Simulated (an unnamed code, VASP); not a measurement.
# What PBE and HSE06 cost for BaMg2As2

The system is a crystal of composition BaMg2As2. A run at the HSE06 level (5 atoms, 6×6×2 k mesh) needed 87 s in the unnamed code, on 4 threads of an AMD EPYC (Zen 3).

Cell: 5 atoms, space group P-3m1, edges of 4.486, 4.486 and 7.756 Å, angles of 90°, 90° and 120°, 27.03 Å³ per atom. Single points with forces and stress, run with the unnamed code. Settings: no spin polarisation.

| Method | Basis | k mesh | Gap (eV) | Pressure (GPa) | Largest force (eV/Å) | Wall time | Hardware | Notes |
| --- | --- | --- | --- | --- | --- | --- | --- | --- |
| PBE | PAW, 420 eV | 6×6×2 | 1.09 | 0.7 | 0.135 | 2.9 s | 4 threads, AMD EPYC (Zen 3) |  |
| r²SCAN | PAW, 500 eV | 6×6×4 | 1.44 | 0.0 | 0.004 | 7.4 s | 2 threads, Arm Neoverse V2 |  |
| HSE06 | PAW, 420 eV | 6×6×2 | 1.67 | −0.1 | 0.051 | 87 s | 4 threads, AMD EPYC (Zen 3) |  |
| PBE0 | PAW, 420 eV | 6×6×2 | 2.30 | −0.1 | 0.053 | 60 s | 4 threads, Intel Xeon Platinum 8488C (Sapphire Rapids) | also bands on a path |

On like hardware and at like settings, HSE06 took about 30 times as long as PBE. No ratio to PBE is drawn for r²SCAN or PBE0, since the runs differ in hardware and settings. The gap is 0.58 eV wider with HSE06 than with PBE.

Starting cell: 5 atoms, space group P-3m1, edges of 4.493, 4.493 and 7.770 Å, angles of 90°, 90° and 120°, 27.17 Å³ per atom. Relaxation of cell and atoms, computed with VASP 6.6.1. Settings: plane waves to 660 eV with PAW (As, Ba_sv, Mg); a 6×6×4 k mesh; no spin polarisation; r²SCAN. Result: relaxed volume 27.12 Å³/atom, gap 1.38 eV.

The HSE06 run was launched with `dft run input.yaml --threads 4 --pin off --max-ram 4608MiB --backend cpu --events-out ev --progress --plain --runs-dir out`.

Each time is the wall time of a single run on a shared host, where other jobs can slow it. The unnamed code was a development build of December 2026, and later builds may differ in speed. Gaps are read on the k mesh, which can miss the band edges. The results hold for the settings shown, and need not be converged.
